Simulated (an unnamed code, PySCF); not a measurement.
# How long does PBE0 take for C5H12N?

C5H12N (SMILES C=C[N+](C)(C)C) has 18 atoms, and is taken here with a charge of +1 and with spin multiplicity 1. An NMR calculation at the PBE0/pcSseg-1 level (162 basis functions) needed 31 s in PySCF, on 1 thread of an Arm Neoverse N1.

Neighbour distances: C–N 1.48 to 1.50 Å, C–C 1.32 Å, C–H 1.09 to 1.10 Å. NMR calculations, computed with PySCF 2.14.0 (with in-house routines). Settings: pcSseg-1 (162 functions); density fitting. Each run used 1 thread of an Arm Neoverse N1.

| Method | Mean C shielding (ppm) | Mean H shielding (ppm) | HOMO–LUMO gap (eV) | Wall time | Notes |
| --- | --- | --- | --- | --- | --- |
| KT2 | 99.0 | 27.33 | 5.95 | 43 s |  |
| PBE0 | 96.7 | 27.39 | 8.19 | 31 s | also field gradients |

No ratio is drawn from the two times, since the runs differ in settings.

Another geometry was used too. Neighbour distances: C–N 1.47 to 1.48 Å, C–C 1.32 Å, C–H 1.08 to 1.09 Å. Single point, run with the unnamed code. Settings: def2-SVP (144 functions); no search from other starts. r²SCAN-D4 result: energy −251.87900 hartree.

The r²SCAN-D4/def2-SVP run was launched with `dft run input.yaml --threads 2 --pin off --max-ram 5220MiB --events-out events.jsonl --progress --plain --runs-dir runs`.

Times are wall-clock times, each measured once on a shared host, where other jobs can slow it. The results hold for the settings shown, and need not be converged.
